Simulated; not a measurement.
# Li8H8: results and run times by method

Li8H8 has 16 atoms, and is taken here with a charge of −1 and with spin multiplicity 2. A run at the PBE0-D4/def2-TZVPD level (208 basis functions) needed 11 s, on 4 threads of an Arm Neoverse V2, building on an earlier run. Every run below took under a minute.

Neighbour distances: Li–Li 2.49 to 3.15 Å, Li–H 1.78 to 1.87 Å. Single points, computed with an electronic-structure code. Settings: def2-TZVPD (208 functions); unrestricted; no search from other starts; started from an earlier run. Each one ran with 4 threads of an Arm Neoverse V2.

| Method | Energy (hartree) | Wall time |
| --- | --- | --- |
| PBE-D4 | −64.91915 | 12 s |
| r²SCAN-D4 | −65.07291 | 21 s |
| PBE0-D4 | −64.96358 | 11 s |

No ratio to PBE-D4 is drawn for r²SCAN-D4 or PBE0-D4, because of a start from an earlier run. The highest filled level lies above zero in at least one run, where the extra charge is then held only by the finite basis.

The PBE0-D4 run was launched with `dft run in.yaml --threads 4 --pin off --events-out ev --progress --plain --max-ram 3916MiB`.

Times are wall-clock times, each measured once on a shared host, where other jobs can slow it. The times of the program are those of a development build of December 2026. The results hold for the settings shown, and need not be converged.
